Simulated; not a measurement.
# What PBE and G₀W₀@PBE cost for CdZnSe2

The system is a crystal of composition CdZnSe2. A run at the G₀W₀@PBE level (4 atoms, 6×6×2 k mesh) took 9.8 min, on 2 threads of an Arm Neoverse V2. Every run below took under ten minutes.

Cell: 4 atoms, space group P3m1, edges of 4.154, 4.154 and 6.882 Å, angles of 90°, 90° and 120°, 25.72 Å³ per atom. Single points, run with an electronic-structure code. Settings: no spin polarisation.

| Method | Basis | k mesh | Gap (eV) | Pressure (GPa) | Largest force (eV/Å) | Wall time | Hardware | Notes |
| --- | --- | --- | --- | --- | --- | --- | --- | --- |
| PBE | PAW, 420 eV | 12×12×4 | 0.72 | 1.7 | 0.036 | 22 s | 2 threads, Arm Neoverse V2 | also forces, stress, bands on a path and fields on a grid |
| r²SCAN | PAW, 500 eV | 6×6×4 | 1.24 | 0.0 | 0.004 | 10 s | 2 threads, Arm Neoverse V2 | also forces and stress |
| HSE06 | PAW, 420 eV | 6×6×2 | 1.73 | 0.6 | 0.098 | 34 s | 4 threads, Arm Neoverse V2 | also forces and stress |
| HSE06 | PAW, 420 eV | 6×6×4 | 1.72 | 0.6 | 0.100 | 4.0 min | 2 threads, Arm Neoverse V2 | also forces, stress and bands on a path |
| PBE0 | PAW, 420 eV | 6×6×4 | 2.33 | 0.5 | 0.098 | 3.9 min | 2 threads, Arm Neoverse V2 | also forces, stress and bands on a path |
| G₀W₀@PBE | PAW, 420 eV | 6×6×2 | 1.49 | – | – | 9.8 min | 2 threads, Arm Neoverse V2 | 307 empty bands; screening to 120 eV; contour deformation |

No ratio to PBE is drawn for the higher levels, since the runs differ in hardware or settings. The 1.49 eV of G₀W₀@PBE is a quasiparticle gap; its starting point has 0.72 eV.

Starting cell: 4 atoms, space group P3m1, edges of 4.225, 4.225 and 6.925 Å, angles of 90°, 90° and 120°, 26.76 Å³ per atom. Relaxations of cell and atoms, run with an electronic-structure code. Further output: fields on a grid. Settings: no spin polarisation.

| Method | Basis | k mesh | Relaxed volume (Å³/atom) | Gap (eV) | Wall time | Hardware |
| --- | --- | --- | --- | --- | --- | --- |
| PBEsol | PAW, 420 eV | 12×12×6 | 25.16 | 0.66 | 6.8 min | 1 thread, Arm Neoverse N1 |
| r²SCAN | PAW, 500 eV | 9×9×4 | 25.71 | 1.24 | 2.8 min | 1 thread, Intel Xeon Platinum 8375C (Ice Lake) |

No ratio is drawn from the two times, since the runs differ in hardware and settings.

The G₀W₀@PBE run was launched with `dft run input.yaml --threads 2 --pin off --max-ram 2211MiB --backend cpu --events-out ev --progress --plain --runs-dir out`.

Times are wall-clock times, each measured once on a host shared with other jobs, which makes it rough. The program was a development build of December 2026, and later builds may differ in speed. Gaps are read on the k mesh, which can miss the band edges. Results belong to these settings; their convergence is not shown here.
